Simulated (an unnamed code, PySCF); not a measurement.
The cost of calculations on C4H12OSi

C4H12OSi has 18 atoms, and is taken here as neutral and with spin multiplicity 1. A run at the CCSD(T)/def2-TZVPP level (365 basis functions) needed 7.5 s in the unnamed code, on one NVIDIA H100 GPU and 4 threads of an AMD EPYC 7R13 (Zen 3).

Neighbour distances include: Si–O 1.64 Å, C–O 1.43 Å, C–C 1.52 Å, Si–H 1.48 to 1.49 Å. Single points, run with the unnamed code.

Method     Basis                       Energy (hartree)  Correlation energy (hartree)  HOMO–LUMO gap (eV)  Wall time  Hardware                                            Notes
BLYP-D4    def2-TZVPP (365 functions)  −524.41047        –                             –                   2.1 s      1 × NVIDIA H100 + 4 threads, AMD EPYC 7R13 (Zen 3)
PBE-D4     def2-TZVPP (365 functions)  −524.04670        –                             –                   1.8 s      1 × NVIDIA H100 + 4 threads, AMD EPYC 7R13 (Zen 3)
B97M-V     def2-TZVPP (365 functions)  −524.41372        –                             –                   2.7 s      1 × NVIDIA H100 + 4 threads, AMD EPYC 7R13 (Zen 3)
r²SCAN-D4  def2-TZVPP (365 functions)  −524.34102        –                             –                   2.3 s      1 × NVIDIA H100 + 4 threads, AMD EPYC 7R13 (Zen 3)
HF         STO-3G (46 functions)       −516.08571        –                             –                   0.31 s     4 threads, AMD EPYC 7R13 (Zen 3)
B3LYP-D4   def2-TZVPP (365 functions)  −524.55947        –                             –                   2.0 s      1 × NVIDIA H100 + 4 threads, AMD EPYC 7R13 (Zen 3)
PBE0-D4    def2-TZVPP (365 functions)  −524.10994        –                             8.42                2.1 s      1 × NVIDIA H100 + 4 threads, AMD EPYC 7R13 (Zen 3)
ωB97M-V    def2-TZVPP (365 functions)  −524.35869        –                             –                   2.5 s      1 × NVIDIA H100 + 4 threads, AMD EPYC 7R13 (Zen 3)
B2PLYP     def2-TZVPP (365 functions)  −524.17630        –                             –                   3.3 s      1 × NVIDIA H100 + 4 threads, AMD EPYC 7R13 (Zen 3)  10 frozen orbitals
MP2        def2-QZVPP (715 functions)  −523.56353        −1.14484                      –                   4.3 s      1 × NVIDIA H100 + 4 threads, AMD EPYC 7R13 (Zen 3)  10 frozen orbitals
RPA@PBE    def2-TZVPP (365 functions)  −524.14318        −1.81475                      –                   3.8 s      1 × NVIDIA H100 + 4 threads, AMD EPYC 7R13 (Zen 3)  10 frozen orbitals
CCSD(T)    def2-TZVPP (365 functions)  −523.57903        −1.18094                      –                   7.5 s      1 × NVIDIA H100 + 4 threads, AMD EPYC 7R13 (Zen 3)  10 frozen orbitals

No ratio to PBE-D4/def2-TZVPP is drawn for the higher levels, because of different settings or a GPU on a shared host.

Another geometry was used too. Neighbour distances include: Si–O 1.66 Å, C–O 1.43 Å, C–C 1.52 to 1.53 Å, Si–H 1.49 to 1.50 Å. Single points, run with PySCF 2.14.0. Settings: density fitting. Each one ran with 4 threads of an Intel Xeon 6975P-C (Granite Rapids).

Method     Basis                       Energy (hartree)  Correlation energy (hartree)  HOMO–LUMO gap (eV)  Dipole (D)  Notes
PBE-D4     def2-TZVPP (365 functions)  −524.04735        –                             6.02                1.30
r²SCAN-D4  def2-TZVPP (365 functions)  −524.34037        –                             6.80                1.35
PBE0-D4    def2-TZVPP (365 functions)  −524.10916        –                             8.35                1.32
B2PLYP     def2-TZVPP (365 functions)  −524.17531        –                             –                   –           10 frozen orbitals
MP2        def2-TZVPP (365 functions)  −523.46890        −1.07299                      –                   –           10 frozen orbitals
CCSD(T)    def2-SVP (148 functions)    −523.00067        −0.97443                      –                   –           10 frozen orbitals

The CCSD(T)/def2-TZVPP run was launched with:
    dft run in.yaml --threads 4 --pin off --events-out ev --progress --plain --max-ram 46080MiB --backend cuda --devices 0, --max-vram 37GiB

Each time is the wall time of a single run on a shared host, where other jobs can slow it. Other jobs may have used the GPU too. The times of the unnamed code are those of a development build of December 2026. Unless noted, its times include a search for a lower state from other starts. The results hold for the settings shown, and need not be converged.
